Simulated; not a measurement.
# What HF and r²SCAN cost for C4H3FN2O

C4H3FN2O (SMILES FC=Cc1nnco1) has 11 atoms, and is taken here as neutral and with spin multiplicity 1. A run at the r²SCAN-D4/def2-SVP level (127 basis functions) took 4.2 s, on 2 threads of an Arm Neoverse N1.

Neighbour distances include: C–F 1.32 Å, C–O 1.34 to 1.36 Å, N–N 1.34 Å, C–N 1.29 to 1.30 Å. Single points, computed with an electronic-structure code. Each run used 2 threads of an Arm Neoverse N1.
- r²SCAN-D4 (def2-SVP, 127 functions; no search from other starts): 4.2 s; energy −438.18034 hartree
- HF (STO-3G, 43 functions): 0.45 s; energy −430.65504 hartree

No ratio is drawn from the two times, since the runs differ in settings.

The r²SCAN-D4/def2-SVP run was launched with `dft run input.yaml --threads 2 --pin off --max-ram 4350MiB --events-out events.jsonl --progress --plain --runs-dir runs`.

Each time is the wall time of a single run on a shared host, where other jobs can slow it. The times of the program are those of a development build of December 2026. Unless noted, its times include a search for a lower state from other starts. The results hold for the settings shown, and need not be converged.
